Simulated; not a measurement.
# The cost of calculations on C2HF2Na

C2HF2Na has 6 atoms, and is taken here as neutral and with spin multiplicity 1. A run at the CCSD(T)/def2-TZVP level (162 basis functions) needed 77 s, on 2 threads of an Arm Neoverse V1. Every run below took under five minutes.

Neighbour distances include: Na–F 2.27 Å, Na–C 2.30 to 2.70 Å, C–F 1.36 to 1.42 Å, C–C 1.34 Å. Single points, computed with an electronic-structure code. Each run used 2 threads of an Arm Neoverse V1.

| Method | Basis | Energy (hartree) | Correlation energy (hartree) | HOMO–LUMO gap (eV) | Dipole (D) | Wall time | Notes |
| --- | --- | --- | --- | --- | --- | --- | --- |
| PBE0 | def2-TZVPD (198 functions) | −438.46944 | – | 4.46 | 6.63 | 5.7 s | also forces |
| CCSD(T) | def2-TZVP (162 functions) | −438.13057 | −1.02945 | – | – | 77 s | 5 frozen orbitals |

No ratio is drawn from the two times, since the runs differ in settings.

Another geometry was used too. Neighbour distances include: Na–F 2.77 Å, Na–C 2.24 to 2.90 Å, C–F 1.38 to 1.39 Å, C–C 1.32 Å. Single point, run with an electronic-structure code. Settings: def2-SVP (76 functions); no search from other starts. r²SCAN-D4 took 1.5 s on 2 threads of an Arm Neoverse V1. Result: energy −438.29647 hartree.

The CCSD(T)/def2-TZVP run was launched with `dft run input.yaml --threads 2 --pin off --max-ram 4350MiB --events-out events.jsonl --progress --plain --runs-dir runs`.

Times are wall-clock times, each measured once on a shared host, where other jobs can slow it. The program was a development build of December 2026, and later builds may differ in speed. Unless noted, its times include a search for a lower state from other starts. Results belong to these settings; their convergence is not shown here.
